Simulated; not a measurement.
# C5H6BFO: results and run times by method

C5H6BFO (SMILES COC1=C(F)C=CB1) has 14 atoms, and is taken here as neutral and with spin multiplicity 1. A run at the r²SCAN-D4/def2-SVP level (142 basis functions) finished in 4.2 s, on 2 threads of an AMD EPYC 7R43 (Zen 3). Every run below took under ten seconds.

Neighbour distances include: C–F 1.36 Å, C–O 1.35 to 1.41 Å, C–C 1.34 to 1.47 Å, B–C 1.56 to 1.60 Å. Single points, computed with an electronic-structure code. Hardware for each run: 2 threads of an AMD EPYC 7R43 (Zen 3).

| Method | Basis | Energy (hartree) | HOMO–LUMO gap (eV) | Wall time | Notes |
| --- | --- | --- | --- | --- | --- |
| r²SCAN-D4 | def2-SVP (142 functions) | −393.46250 | 1.31 | 4.2 s | no search from other starts |
| HF | STO-3G (46 functions) | −386.69654 | – | 0.49 s |  |

No ratio is drawn from the two times, since the runs differ in settings.

The r²SCAN-D4/def2-SVP run was launched with `dft run input.yaml --threads 2 --pin off --max-ram 5220MiB --events-out events.jsonl --progress --plain --runs-dir runs`.

Times are wall-clock times, each measured once on a host shared with other jobs, which makes it rough. The program was a development build of December 2026, and later builds may differ in speed. Unless noted, its times include a search for a lower state from other starts. The results hold for the settings shown, and need not be converged.
